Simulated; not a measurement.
# How long does CCSD(T) take for CH8AlNSi?

CH8AlNSi (SMILES CN[SiH2][AlH2]) has 12 atoms, and is taken here as neutral and with spin multiplicity 1. A run at the CCSD(T)/def2-TZVPP level (258 basis functions) took 1.7 min, on 4 threads of an Arm Neoverse V1. Every run below took under five minutes.

Neighbour distances include: Al–Si 2.48 Å, Si–N 1.73 Å, C–N 1.45 Å, Si–H 1.49 to 1.50 Å. Single points, run with an electronic-structure code. Each run used 4 threads of an Arm Neoverse V1.

| Method | Basis | Energy (hartree) | Correlation energy (hartree) | HOMO–LUMO gap (eV) | Dipole (D) | Wall time | Notes |
| --- | --- | --- | --- | --- | --- | --- | --- |
| PBE-D4 | def2-TZVPP (258 functions) | −629.21590 | – | 2.37 | 1.34 | 2.7 s | also forces |
| r²SCAN-D4 | def2-TZVPP (258 functions) | −629.51733 | – | 2.83 | 1.32 | 4.8 s | also forces |
| PBE0-D4 | def2-TZVPP (258 functions) | −629.28289 | – | 4.31 | – | 2.8 s |  |
| ωB97M-V | def2-TZVPP (258 functions) | −629.53016 | – | 8.03 | 1.25 | 12 s | also forces |
| ωB97X-V | def2-TZVPP (258 functions) | −629.51773 | – | 8.46 | – | 8.0 s |  |
| B2PLYP | def2-TZVPP (258 functions) | −629.30446 | – | – | – | 5.5 s | 12 frozen orbitals |
| MP2 | def2-QZVPP (494 functions) | −628.53016 | −0.63759 | – | – | 21 s | 12 frozen orbitals |
| CCSD(T) | def2-TZVPP (258 functions) | −628.54776 | −0.67633 | – | – | 1.7 min | 12 frozen orbitals |

At the same numerical settings on the same kind of machine, r²SCAN-D4/def2-TZVPP took about 1.8 times as long as PBE-D4/def2-TZVPP, and ωB97M-V/def2-TZVPP about 4.5 times. No ratio to PBE-D4/def2-TZVPP is drawn for the other higher levels, since the runs differ in settings.

The CCSD(T)/def2-TZVPP run was launched with `dft run in.yaml --threads 4 --pin off --events-out ev --progress --plain --max-ram 10444MiB`.

Each time is the wall time of a single run on a shared host, where other jobs can slow it. The times of the program are those of a development build of December 2026. Unless noted, its times include a search for a lower state from other starts. Results belong to these settings; their convergence is not shown here.
